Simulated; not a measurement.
# C8H13NSi: results and run times by method

C8H13NSi has 23 atoms, and is taken here with a charge of +1 and with spin multiplicity 2. A run at the RPA@HF/def2-mTZVP level (232 basis functions) needed 23 s, on 4 threads of an AMD EPYC 7R13 (Zen 3). Every run below took under a minute.

Neighbour distances include: Si–N 1.74 Å, C–N 1.39 to 1.46 Å, C–C 1.38 to 1.52 Å, Si–H 1.48 to 1.49 Å. Single points with forces, computed with an electronic-structure code. Each run used one NVIDIA H100 GPU and 4 threads of an AMD EPYC 7R13 (Zen 3).
- PBEsol (def2-SVPD, 308 functions; unrestricted; density fitting): 2.8 s; energy −653.59708 hartree
- BHLYP-D3(BJ) (ANO-RCC-VTZP, 486 functions; restricted open-shell): 13 s; energy −657.37864 hartree

No ratio is drawn from the two times, since the runs differ in settings.

Another geometry was used too. Neighbour distances include: Si–N 2.02 Å, C–N 1.22 to 1.24 Å, C–C 1.38 to 1.61 Å, Si–H 1.25 to 1.35 Å. The geometry need not be a minimum. Single point, run with an electronic-structure code. Settings: def2-mTZVP (232 functions); unrestricted. RPA@HF (no frozen orbitals) took 23 s on 4 threads of an AMD EPYC 7R13 (Zen 3). Result: energy −655.24361 hartree, correlation energy −1.74310 hartree.

⟨S²⟩ of the unrestricted determinant reaches 1.35, against 0.75 for a pure spin state.

The RPA@HF/def2-mTZVP run was launched with `dft run in.yaml --threads 4 --pin off --events-out ev --progress --plain --max-ram 66560MiB --backend cpu`.

Times are wall-clock times, each measured once on a shared host, where other jobs can slow it. Other jobs may have used the GPU too. The program was a development build of December 2026, and later builds may differ in speed. Unless noted, its times include a search for a lower state from other starts. The results hold for the settings shown, and need not be converged.
